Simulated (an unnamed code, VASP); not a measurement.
# Co2Zn: results and run times by method

The system is a crystal of composition Co2Zn. A run at the r²SCAN level (6 atoms, 7×7×11 k mesh) needed 7.5 min in VASP, with 1 MPI rank on an Intel Xeon.

Starting cell: 6 atoms, space group P4_2/mnm, edges of 4.845, 4.845 and 3.121 Å, angles of 90°, 12.21 Å³ per atom. Relaxation of cell and atoms, computed with the unnamed code. Further output: populations. Settings: plane waves to 420 eV with PAW; a 4×4×6 k mesh; spin-polarised; PBE. Result: relaxed volume 16.34 Å³/atom, no gap, net moment 6.87 μB.

Another cell: 6 atoms, space group P4_2/mnm, edges of 4.729, 4.729 and 3.150 Å, angles of 90°, 11.74 Å³ per atom. Single point with forces, stress and fields on a grid, computed with VASP 6.6.1. Settings: plane waves to 660 eV with PAW (Co, Zn); a 7×7×11 k mesh; no spin polarisation. r²SCAN took 7.5 min with 1 MPI rank on an Intel Xeon. Result: no gap, pressure 54.8 GPa, largest force 0.474 eV/Å.

The time of r²SCAN includes a first step with PBE, which took 2.6 min.

Each step of the r²SCAN run was launched with `mpirun -np 1 vasp_std > vasp.out`.

Each time is the wall time of a single run on a host shared with other jobs, which makes it rough. The unnamed code was a development build of December 2026. Results belong to these settings; their convergence is not shown here.
